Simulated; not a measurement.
# The cost of calculations on C4H4Ca

C4H4Ca has 9 atoms, and is taken here as neutral and with spin multiplicity 1. A run at the r²SCAN-D4/def2-SVP level (100 basis functions) finished in 3.6 s, on 2 threads of an Intel Xeon at 2.5 GHz (Skylake/Cascade Lake). Every run below took under ten seconds.

Neighbour distances: Ca–C 2.27 to 2.74 Å, C–C 1.29 to 1.31 Å, Ca–H 1.77 Å, C–H 1.08 Å. Single points, run with an electronic-structure code. Hardware for each run: 2 threads of an Intel Xeon at 2.5 GHz (Skylake/Cascade Lake).

| Method | Basis | Energy (hartree) | HOMO–LUMO gap (eV) | Wall time | Notes |
| --- | --- | --- | --- | --- | --- |
| r²SCAN-D4 | def2-SVP (100 functions) | −831.94759 | 2.91 | 3.6 s | no search from other starts |
| HF | STO-3G (37 functions) | −821.64427 | – | 0.53 s |  |

No cost ratio is given, since the runs differ in settings.

The r²SCAN-D4/def2-SVP run was launched with `dft run input.yaml --threads 2 --pin off --max-ram 4350MiB --events-out events.jsonl --progress --plain --runs-dir runs`.

Times are wall-clock times, each measured once on a host shared with other jobs, which makes it rough. The times of the program are those of a development build of December 2026. Unless noted, its times include a search for a lower state from other starts. Results belong to these settings; their convergence is not shown here.
